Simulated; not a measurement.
# BF3: results and run times by method

BF3 has 4 atoms, and is taken here as neutral and with spin multiplicity 3, which need not be its ground state. A run at the CCSD(T)/def2-TZVPP level (124 basis functions) took 2.4 min, on 1 thread of an Arm Neoverse V1. Every run below took under five minutes.

Neighbour distances: B–F 1.33 Å. Single points, run with an electronic-structure code. Settings: def2-TZVP (124 functions); unrestricted; no search from other starts. Hardware for each run: 2 threads of an Intel Xeon Platinum 8259CL (Cascade Lake).
- PBE-D4 (started from an earlier run): 3.2 s; energy −324.04156 hartree
- r²SCAN-D4 (started from an earlier run): 4.8 s; energy −324.21332 hartree
- PBE0-D4: 4.9 s; energy −324.01540 hartree

No ratio to PBE-D4 is drawn for r²SCAN-D4 or PBE0-D4, because of different settings or a start from an earlier run.

Another geometry was used too. Neighbour distances: B–F 1.32 to 1.50 Å. Single point, computed with an electronic-structure code. Settings: def2-TZVPP (124 functions); unrestricted. CCSD(T) (4 frozen orbitals) took 2.4 min on 1 thread of an Arm Neoverse V1. Result: energy −323.90897 hartree, correlation energy −0.84838 hartree.

The T1 diagnostic reaches 0.049, so coupled cluster is less dependable here than usual.

The CCSD(T)/def2-TZVPP run was launched with `dft run input.yaml --threads 1 --pin off --max-ram 2610MiB --events-out events.jsonl --progress --plain --runs-dir runs`.

Times are wall-clock times, each measured once on a host shared with other jobs, which makes it rough. The times of the program are those of a development build of December 2026. Unless noted, its times include a search for a lower state from other starts. Results belong to these settings; their convergence is not shown here.
